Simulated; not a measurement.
# CH4BrSiSn: results and run times by method

CH4BrSiSn has 8 atoms, and is taken here with a charge of +1 and with spin multiplicity 1. A run at the r²SCAN-D4/def2-SVP level (110 basis functions) finished in 2.6 s, on 2 threads of an Arm Neoverse V1. Every run below took under ten seconds.

Neighbour distances: Sn–Br 2.55 Å, Si–C 1.92 Å, Si–H 1.48 Å, C–H 1.09 to 1.10 Å. No bond of normal length joins CH4Si and SnBr, which come within 3.19 Å. Single points, run with an electronic-structure code. Hardware for each run: 2 threads of an Arm Neoverse V1.

| Method | Basis | Energy (hartree) | Wall time | Notes |
| --- | --- | --- | --- | --- |
| r²SCAN-D4 | def2-SVP (110 functions) | −3117.76921 | 2.6 s | no search from other starts; core potential |
| HF | STO-3G (63 functions) | −8833.09900 | 0.75 s |  |

No ratio is drawn from the two times, since the runs differ in settings.

The r²SCAN-D4/def2-SVP run was launched with `dft run input.yaml --threads 2 --pin off --max-ram 4350MiB --events-out events.jsonl --progress --plain --runs-dir runs`.

Each time is the wall time of a single run on a shared host, where other jobs can slow it. The program was a development build of December 2026, and later builds may differ in speed. Unless noted, its times include a search for a lower state from other starts. The results hold for the settings shown, and need not be converged.
